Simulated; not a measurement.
# C2H8O2SSn: results and run times by method

C2H8O2SSn (SMILES C[O][SnH]([SH])[O]C) has 14 atoms, and is taken here as neutral and with spin multiplicity 1. A run at the CCSD(T)/def2-TZVPP level (328 basis functions) needed 21 s, on one NVIDIA H100 GPU and 2 threads of an AMD EPYC 7R13 (Zen 3). Every run below took under a minute.

Neighbour distances include: Sn–S 2.38 Å, Sn–O 1.96 Å, C–O 1.41 Å, Sn–H 1.70 Å. Single points, run with an electronic-structure code. Settings: core potential. Hardware for each run: one NVIDIA H100 GPU and 2 threads of an AMD EPYC 7R13 (Zen 3).

| Method | Basis | Energy (hartree) | Correlation energy (hartree) | HOMO–LUMO gap (eV) | Dipole (D) | Wall time | Notes |
| --- | --- | --- | --- | --- | --- | --- | --- |
| PBE-D4 | def2-TZVPP (328 functions) | −843.66849 | – | 4.36 | 0.87 | 7.5 s | also forces |
| r²SCAN-D4 | def2-TZVPP (328 functions) | −844.03920 | – | 4.94 | 0.91 | 10 s | also forces |
| B3LYP-D4 | def2-TZVPP (328 functions) | −844.22127 | – | 6.18 | 0.85 | 13 s | also forces |
| PBE0-D4 | def2-TZVPP (328 functions) | −843.72001 | – | 6.76 | – | 9.5 s |  |
| ωB97X-V | def2-TZVPP (328 functions) | −843.95556 | – | 11.29 | – | 11 s |  |
| B2PLYP | def2-TZVPP (328 functions) | −843.59538 | – | – | – | 12 s | 13 frozen orbitals |
| MP2 | def2-QZVPP (620 functions) | −842.78737 | −1.62312 | – | – | 14 s | 13 frozen orbitals |
| CCSD(T) | def2-TZVPP (328 functions) | −842.56263 | −1.42377 | – | – | 21 s | 13 frozen orbitals |

No ratio to PBE-D4/def2-TZVPP is drawn for the higher levels, because of different settings or a GPU on a shared host.

The CCSD(T)/def2-TZVPP run was launched with `dft run in.yaml --threads 2 --pin off --events-out ev --progress --plain --max-ram 32768MiB --backend cuda --devices 0, --max-vram 18GiB`.

Times are wall-clock times, each measured once on a host shared with other jobs, which makes it rough. Other jobs may have used the GPU too. The times of the program are those of a development build of December 2026. Unless noted, its times include a search for a lower state from other starts. Results belong to these settings; their convergence is not shown here.
